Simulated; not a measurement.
# How long does CCSD(T) take for C4H6N2SeSi?

C4H6N2SeSi (SMILES C=Cc1nc([SiH3])n[se]1) has 14 atoms, and is taken here as neutral and with spin multiplicity 1. A run at the CCSD(T)/def2-SVP level (164 basis functions) finished in 1.7 min, on 2 threads of an Intel Xeon at 2.7 GHz.

Neighbour distances include: N–Se 1.83 Å, C–Se 1.90 Å, Si–C 1.90 Å, C–N 1.30 to 1.38 Å. Single points, computed with an electronic-structure code. Each one ran with 2 threads of an Intel Xeon at 2.7 GHz.
- MP2 (def2-TZVPP, 360 functions; 20 frozen orbitals): 34 s; energy −2954.12173 hartree, correlation energy −1.42621 hartree
- CCSD(T) (def2-SVP, 164 functions; 20 frozen orbitals): 1.7 min; energy −2953.26826 hartree, correlation energy −1.27683 hartree

No cost ratio is given, since the runs differ in settings.

Another geometry was used too. Neighbour distances include: N–Se 1.78 Å, C–Se 1.90 Å, Si–C 1.89 Å, C–N 1.30 to 1.34 Å. Single point, computed with an electronic-structure code. Settings: def2-SVP (164 functions); no search from other starts. r²SCAN-D4 took 4.8 s on 2 threads of an Intel Xeon at 2.7 GHz. Result: energy −2955.78167 hartree, HOMO–LUMO gap 3.57 eV.

The CCSD(T)/def2-SVP run was launched with `dft run input.yaml --threads 2 --pin off --max-ram 5220MiB --events-out events.jsonl --progress --plain --runs-dir runs`.

Each time is the wall time of a single run on a host shared with other jobs, which makes it rough. The times of the program are those of a development build of December 2026. Unless noted, its times include a search for a lower state from other starts. Results belong to these settings; their convergence is not shown here.
